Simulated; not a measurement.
Timings for CaMnSi: PBE and r²SCAN

The system is a crystal of composition CaMnSi. A run at the r²SCAN level (6 atoms, 4×4×4 k mesh) finished in 81 s, on 1 thread of an Intel Xeon Platinum 8259CL (Cascade Lake). Every run below took under five minutes.

Cell: 6 atoms, space group P4/nmm, edges of 4.181, 4.181 and 7.143 Å, angles of 90°, 20.81 Å³ per atom. Single points with forces, stress and populations, run with an electronic-structure code. Settings: a 4×4×4 k mesh; spin-polarised.

Method  Basis        Gap (eV)  Pressure (GPa)  Largest force (eV/Å)  Net moment (μB)  Wall time  Hardware
PBE     PAW, 420 eV  none      −3.0            0.846                 6.79             15 s       1 thread, Intel Xeon Platinum 8375C (Ice Lake)
r²SCAN  PAW, 500 eV  none      0.4             0.378                 8.23             81 s       1 thread, Intel Xeon Platinum 8259CL (Cascade Lake)

No ratio is drawn from the two times, since the runs differ in hardware and settings.

The r²SCAN run was launched with:
    dft run input.yaml --threads 1 --pin off --max-ram 2560MiB --backend cpu --events-out ev --progress --plain --runs-dir out

Times are wall-clock times, each measured once on a shared host, where other jobs can slow it. The program was a development build of December 2026, and later builds may differ in speed. Some runs may not have reached the lowest state. Results belong to these settings; their convergence is not shown here.
